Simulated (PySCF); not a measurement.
# How long does ωB97X take for C7H10NO?

C7H10NO has 19 atoms, and is taken here with a charge of +1 and with spin multiplicity 1. A run at the ωB97X-D3(BJ)/ma-def2-SVP level (212 basis functions) needed 32 s in PySCF, on 1 thread of an Intel Xeon Platinum 8375C (Ice Lake). Every run below took under a minute.

Neighbour distances: C–O 1.21 Å, C–N 1.29 to 1.34 Å, C–C 1.41 to 1.55 Å, C–H 1.09 to 1.11 Å. Single points, computed with PySCF 2.14.0 (with in-house routines). Settings: density fitting. Each run used 1 thread of an Intel Xeon Platinum 8375C (Ice Lake).

| Method | Basis | Energy (hartree) | HOMO–LUMO gap (eV) | Wall time |
| --- | --- | --- | --- | --- |
| BHandHLYP | def2-SVP (176 functions) | −401.80788 | 4.87 | 23 s |
| ωB97X-D3(BJ) | ma-def2-SVP (212 functions) | −402.23599 | 6.83 | 32 s |

No cost ratio is given, since the runs differ in settings.

Each time is the wall time of a single run on a host shared with other jobs, which makes it rough. Results belong to these settings; their convergence is not shown here.
